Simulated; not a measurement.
# What r²SCAN and CCSD(T) cost for C4H5BN2O

C4H5BN2O (SMILES Bc1ccnn1C=O) has 13 atoms, and is taken here as neutral and with spin multiplicity 1. A run at the CCSD(T)/def2-SVP level (137 basis functions) took 37 s, on 2 threads of an Intel Xeon at 2.7 GHz.

Neighbour distances include: C–O 1.19 Å, N–N 1.33 Å, C–N 1.32 to 1.41 Å, C–C 1.39 to 1.41 Å. Single points, run with an electronic-structure code. Hardware for each run: 2 threads of an Intel Xeon at 2.7 GHz.
- MP2 (def2-TZVPP, 318 functions; 8 frozen orbitals): 14 s; energy −364.27392 hartree, correlation energy −1.34916 hartree
- CCSD(T) (def2-SVP, 137 functions; 8 frozen orbitals): 37 s; energy −363.69643 hartree, correlation energy −1.18379 hartree

No cost ratio is given, since the runs differ in settings.

Another geometry was used too. Neighbour distances include: C–O 1.19 Å, N–N 1.34 Å, C–N 1.31 to 1.39 Å, C–C 1.39 to 1.41 Å. Single point, computed with an electronic-structure code. Settings: def2-SVP (137 functions); no search from other starts. r²SCAN-D4 took 3.9 s on 2 threads of an Intel Xeon at 2.7 GHz. Result: energy −364.49518 hartree, HOMO–LUMO gap 3.47 eV.

The CCSD(T)/def2-SVP run was launched with `dft run input.yaml --threads 2 --pin off --max-ram 5220MiB --events-out events.jsonl --progress --plain --runs-dir runs`.

Each time is the wall time of a single run on a shared host, where other jobs can slow it. The times of the program are those of a development build of December 2026. Unless noted, its times include a search for a lower state from other starts. Results belong to these settings; their convergence is not shown here.
